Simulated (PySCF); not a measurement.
# C7H6F3 at 3 levels of theory: results, times and hardware

C7H6F3 (SMILES F[C+]1C=CC=C(C(F)F)C1) has 16 atoms, and is taken here with a charge of +1 and with spin multiplicity 1. An NMR calculation at the PBE0/pcSseg-1 level (200 basis functions) took 43 s in PySCF, on 1 thread of an Arm Neoverse V1.

Neighbour distances: C–F 1.31 to 1.35 Å, C–C 1.37 to 1.51 Å, C–H 1.08 to 1.11 Å. NMR calculations, run with PySCF 2.14.0 (with in-house routines). Settings: density fitting. Hardware for each run: 1 thread of an Arm Neoverse V1.

| Method | Basis | Mean C shielding (ppm) | Mean H shielding (ppm) | HOMO–LUMO gap (eV) | Wall time | Notes |
| --- | --- | --- | --- | --- | --- | --- |
| PW91 | pcSseg-0 (102 functions) | 37.7 | 25.52 | 2.66 | 20 s |  |
| PBE0 | pcSseg-1 (200 functions) | 39.8 | 24.24 | 4.50 | 43 s | also field gradients, a triplet excitation and fields on a grid |
| X3LYP | STO-3G (56 functions) | 116.4 | 26.04 | 2.84 | 6.1 s |  |

No ratio to PW91/pcSseg-0 is drawn for PBE0/pcSseg-1 or X3LYP/STO-3G, since the runs differ in settings.

Times are wall-clock times, each measured once on a host shared with other jobs, which makes it rough. Results belong to these settings; their convergence is not shown here.
